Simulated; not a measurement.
# Timings for GePH2: PBE, CCSDT(Q) and more

GePH2 has 4 atoms, and is taken here as neutral and with spin multiplicity 4, which need not be its ground state. A run at the CCSDT(Q)/cc-pVDZ level (55 basis functions) finished in 11 s, on 1 thread of an Intel Xeon 6975P-C (Granite Rapids). Every run below took under a minute.

Neighbour distances: Ge–P 2.14 Å, Ge–H 1.56 Å, P–H 1.42 Å. Single points, computed with an electronic-structure code.

| Method | Basis | Energy (hartree) | Correlation energy (hartree) | Wall time | Hardware | Notes |
| --- | --- | --- | --- | --- | --- | --- |
| PBE | cc-pVDZ (55 functions) | −2418.91520 | – | 0.93 s | 1 thread, Intel Xeon 6975P-C (Granite Rapids) | unrestricted |
| r²SCAN | cc-pVDZ (55 functions) | −2419.35919 | – | 2.0 s | 1 thread, Intel Xeon 6975P-C (Granite Rapids) | unrestricted |
| HF | cc-pVDZ (55 functions) | −2417.14551 | – | 0.63 s | 1 thread, Intel Xeon 6975P-C (Granite Rapids) | unrestricted |
| B3LYP | cc-pVDZ (55 functions) | −2419.45550 | – | 1.3 s | 1 thread, Intel Xeon 6975P-C (Granite Rapids) | unrestricted |
| PBE0 | cc-pVDZ (55 functions) | −2419.00377 | – | 1.4 s | 1 thread, Intel Xeon 6975P-C (Granite Rapids) | unrestricted |
| ωB97M-V | cc-pVDZ (55 functions) | −2419.24619 | – | 4.8 s | 1 thread, Intel Xeon 6975P-C (Granite Rapids) | unrestricted |
| B2PLYP | cc-pVDZ (55 functions) | −2418.83580 | – | 1.4 s | 1 thread, Intel Xeon 6975P-C (Granite Rapids) | 19 frozen orbitals; unrestricted |
| RPA@PBE | cc-pVDZ (55 functions) | −2417.44083 | −0.32487 | 1.2 s | 1 thread, Intel Xeon 6975P-C (Granite Rapids) | 19 frozen orbitals; unrestricted |
| MRCISD+Q(3,7) | 6-31G (46 functions) | −2416.87060 | – | 5.5 s | 1 thread, Intel Xeon 6975P-C (Granite Rapids) | frozen core; restricted open-shell |
| CCSD(T) | cc-pVDZ (55 functions) | −2417.34479 | −0.19927 | 1.6 s | 1 thread, Intel Xeon 6975P-C (Granite Rapids) | 19 frozen orbitals; unrestricted |
| CCSD(T) | cc-pVTZ (105 functions) | −2417.48067 | −0.24878 | 7.0 s | 1 × NVIDIA H100 + 2 threads, AMD EPYC 7R13 (Zen 3) | 19 frozen orbitals; unrestricted; also forces |
| CCSDT | cc-pVDZ (55 functions) | −2417.34555 | −0.20700 | 11 s | 1 thread, Intel Xeon 6975P-C (Granite Rapids) | 19 frozen orbitals; restricted open-shell |
| CCSDT(Q) | cc-pVDZ (55 functions) | −2417.34622 | −0.20070 | 11 s | 1 thread, Intel Xeon 6975P-C (Granite Rapids) | 19 frozen orbitals; unrestricted |

No ratio to PBE/cc-pVDZ is drawn for the higher levels, because of different hardware or settings or searches for a lower state. CCSDT(Q)/cc-pVDZ lies 1.43 millihartree below CCSD(T)/cc-pVDZ.

The CCSDT(Q)/cc-pVDZ run was launched with `dft run in.yaml --threads 1 --pin off --events-out ev --progress --plain --max-ram 2393MiB`.

Times are wall-clock times, each measured once on a shared host, where other jobs can slow it. Other jobs may have used the GPU too. The program was a development build of December 2026, and later builds may differ in speed. Unless noted, its times include a search for a lower state from other starts. The results hold for the settings shown, and need not be converged.
